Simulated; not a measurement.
# C6H15GaO: results and run times by method

C6H15GaO has 23 atoms, and is taken here with a charge of +1 and with spin multiplicity 2. A run at the PBE-QIDH/def2-TZVP level (355 basis functions) took 76 s, on 4 threads of an Arm Neoverse V1, building on an earlier run.

Neighbour distances include: Ga–O 1.82 Å, Ga–C 1.97 to 1.98 Å, C–O 1.43 Å, C–C 1.54 Å. Single points, run with an electronic-structure code. Settings: def2-TZVP (355 functions); unrestricted; no search from other starts. Hardware for each run: 4 threads of an Arm Neoverse V1.

| Method | Energy (hartree) | Wall time | Notes |
| --- | --- | --- | --- |
| PBE-D4 | −2236.89220 | 32 s | started from an earlier run |
| PBE0-D4 | −2236.95939 | 43 s |  |
| PBE-QIDH | −2236.53808 | 76 s | 16 frozen orbitals; started from an earlier run |

No ratio to PBE-D4 is drawn for PBE0-D4 or PBE-QIDH, because of different settings or a start from an earlier run.

The PBE-QIDH run was launched with `dft run in.yaml --threads 4 --pin off --events-out ev --progress --plain --max-ram 4787MiB`.

Each time is the wall time of a single run on a shared host, where other jobs can slow it. The times of the program are those of a development build of December 2026. Results belong to these settings; their convergence is not shown here.
